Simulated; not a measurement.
# Ag6Zn: results and run times by method

Ag6Zn has 7 atoms, and is taken here with a charge of −1 and with spin multiplicity 2. A run at the RPA@PBE/def2-TZVPD level (291 basis functions) took 75 s, on 4 threads of an Arm Neoverse V1, building on an earlier run. Every run below took under five minutes.

Neighbour distances: Ag–Ag 2.77 to 2.93 Å, Ag–Zn 2.62 to 2.69 Å. Single points, computed with an electronic-structure code. Settings: unrestricted; core potential; started from an earlier run. Each run used 4 threads of an Arm Neoverse V1.
- PBE-D4 (def2-SVP, 217 functions): 44 s; energy −2660.97414 hartree
- r²SCAN-D4 (def2-SVP, 217 functions; no search from other starts): 36 s; energy −2661.44393 hartree
- PBE0-D4 (def2-SVP, 217 functions; no search from other starts): 32 s; energy −2660.86061 hartree
- MP2 (def2-TZVPD, 291 functions; 9 frozen orbitals; no search from other starts): 74 s; energy −2658.08724 hartree, correlation energy −3.48981 hartree
- RPA@PBE (def2-TZVPD, 291 functions; 9 frozen orbitals; no search from other starts): 75 s; energy −2658.84862 hartree, correlation energy −4.43821 hartree

No ratio to PBE-D4/def2-SVP is drawn for the higher levels, since the runs differ in settings. The highest filled level lies above zero in at least one run, where the extra charge is then held only by the finite basis.

The RPA@PBE/def2-TZVPD run was launched with `dft run in.yaml --threads 4 --pin off --events-out ev --progress --plain --max-ram 4787MiB`.

Each time is the wall time of a single run on a shared host, where other jobs can slow it. The times of the program are those of a development build of December 2026. Unless noted, its times include a search for a lower state from other starts. The results hold for the settings shown, and need not be converged.
